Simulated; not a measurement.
# The cost of calculations on TiB26N27

The system is a supercell of composition TiB26N27 with a charge of +1 per cell. A run at the r²SCAN level (54 atoms, 3×3×3 k mesh) needed 88 s, on 1 thread of an Arm Neoverse V1.

Starting cell: 54 atoms, edges of 7.669 Å, angles of 60°, 5.91 Å³ per atom. Relaxation of the atoms, computed with an electronic-structure code. Further output: populations, fields on a grid and field gradients. Settings: plane waves to 420 eV with PAW; a 3×3×3 k mesh; no spin polarisation. PBE took 2.8 min on 1 thread of an Arm Neoverse V1. Result: gap 2.97 eV.

Cell: 54 atoms, edges of 7.669 Å, angles of 60°, 5.91 Å³ per atom. Its atoms' positions may differ from those above. Single point with forces, stress, populations, fields on a grid and field gradients, computed with an electronic-structure code. Settings: plane waves to 500 eV with PAW; a 3×3×3 k mesh; no spin polarisation. r²SCAN took 88 s on 1 thread of an Arm Neoverse V1. Result: gap 3.36 eV, largest force 0.222 eV/Å.

The r²SCAN run was launched with `dft run input.yaml --threads 1 --pin off --max-ram 3072MiB --backend cpu --events-out ev --progress --plain --runs-dir out`.

Times are wall-clock times, each measured once on a host shared with other jobs, which makes it rough. The program was a development build of December 2026, and later builds may differ in speed. Gaps lie between the cell's highest filled and lowest empty level on the k mesh. The results hold for the settings shown, and need not be converged.
